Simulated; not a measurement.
# C6H4O3 at 2 levels of theory: results, times and hardware

C6H4O3 (SMILES O=C([O-])c1cccc[o+]1) has 13 atoms, and is taken here as neutral and with spin multiplicity 1. A run at the r²SCAN-D4/def2-SVP level (146 basis functions) finished in 2.1 s, on 4 threads of an Arm Neoverse V1. Every run below took under ten seconds.

Neighbour distances: C–O 1.18 to 1.34 Å, C–C 1.35 to 1.54 Å, C–H 1.08 Å. Single points, computed with an electronic-structure code. Each one ran with 4 threads of an Arm Neoverse V1.
- r²SCAN-D4 (def2-SVP, 146 functions; no search from other starts): 2.1 s; energy −456.06452 hartree
- HF (STO-3G, 49 functions): 0.22 s; energy −448.10453 hartree

No ratio is drawn from the two times, since the runs differ in settings.

The r²SCAN-D4/def2-SVP run was launched with `dft run input.yaml --threads 4 --pin off --max-ram 7830MiB --events-out events.jsonl --progress --plain --runs-dir runs`.

Times are wall-clock times, each measured once on a host shared with other jobs, which makes it rough. The program was a development build of December 2026, and later builds may differ in speed. Unless noted, its times include a search for a lower state from other starts. The results hold for the settings shown, and need not be converged.
